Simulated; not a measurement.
Timings for C2H5ClOSi: BLYP, CCSD(T) and more

C2H5ClOSi (SMILES OC1(Cl)C[SiH2]1) has 10 atoms, and is taken here as neutral and with spin multiplicity 1. A run at the CCSD(T)/def2-TZVPP level (247 basis functions) took 2.0 min, on 4 threads of an Arm Neoverse V1.

Neighbour distances include: C–Cl 1.79 Å, Si–C 1.86 to 1.87 Å, C–O 1.37 Å, C–C 1.53 Å. Single points, run with an electronic-structure code. Hardware for each run: 4 threads of an Arm Neoverse V1.

Method      Basis                       Energy (hartree)  Correlation energy (hartree)  HOMO–LUMO gap (eV)  Dipole (D)  Wall time  Notes
BLYP-D4     def2-TZVPP (247 functions)  −904.13080        –                             4.74                –           2.0 s
revPBE-D4   def2-TZVPP (247 functions)  −904.00825        –                             4.78                –           2.0 s
B97M-V      def2-TZVPP (247 functions)  −903.95714        –                             5.22                –           8.5 s
r²SCAN-D4   def2-TZVPP (247 functions)  −904.03348        –                             5.24                2.14        4.7 s      also forces
HSE06-D4    def2-TZVPP (247 functions)  −903.70918        –                             6.02                –           3.1 s
PBE0-D4     def2-TZVPP (247 functions)  −903.73187        –                             6.79                –           3.0 s
r²SCAN0-D4  def2-TZVPP (247 functions)  −904.00577        –                             7.10                –           4.8 s
B2PLYP      def2-TZVPP (247 functions)  −903.79648        –                             –                   –           5.5 s      13 frozen orbitals
MP2         def2-QZVPP (461 functions)  −902.94738        −0.95538                      –                   –           20 s       13 frozen orbitals
RPA@PBE     def2-TZVPP (247 functions)  −903.34925        −1.44774                      –                   –           4.6 s      13 frozen orbitals
CCSD(T)     def2-TZVPP (247 functions)  −902.93276        −0.96957                      –                   –           2.0 min    13 frozen orbitals

On like hardware and at like settings, B2PLYP/def2-TZVPP took about 2.8 times as long as BLYP-D4/def2-TZVPP, RPA@PBE/def2-TZVPP about 2.3 times and CCSD(T)/def2-TZVPP about 59 times. No ratio to BLYP-D4/def2-TZVPP is drawn for r²SCAN-D4/def2-TZVPP or MP2/def2-QZVPP, since the runs differ in settings.

The CCSD(T)/def2-TZVPP run was launched with:
    dft run in.yaml --threads 4 --pin off --events-out ev --progress --plain --max-ram 10444MiB

Each time is the wall time of a single run on a host shared with other jobs, which makes it rough. The times of the program are those of a development build of December 2026. Unless noted, its times include a search for a lower state from other starts. The results hold for the settings shown, and need not be converged.
